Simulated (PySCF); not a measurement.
# C4H4NO2: results and run times by method

C4H4NO2 (SMILES [CH2]OC(=O)CC#N) has 11 atoms, and is taken here as neutral and with spin multiplicity 2. A run at the B97-2/def2-TZVP level (241 basis functions) needed 20 s in PySCF, on 1 thread of an Arm Neoverse V2. Every run below took under a minute.

Neighbour distances: C–O 1.20 to 1.36 Å, C–N 1.16 Å, C–C 1.45 to 1.52 Å, C–H 1.09 to 1.10 Å. Single points, run with PySCF 2.14.0 (with in-house routines). Settings: def2-TZVP (241 functions); unrestricted; density fitting. Each run used 1 thread of an Arm Neoverse V2.

| Method | Energy (hartree) | Dipole (D) | Wall time |
| --- | --- | --- | --- |
| B97-2 | −359.96282 | 1.99 | 20 s |
| M06-2X | −359.95295 | 1.95 | 42 s |

No ratio is drawn from the two times, since the runs differ in settings.

Times are wall-clock times, each measured once on a host shared with other jobs, which makes it rough. The results hold for the settings shown, and need not be converged.
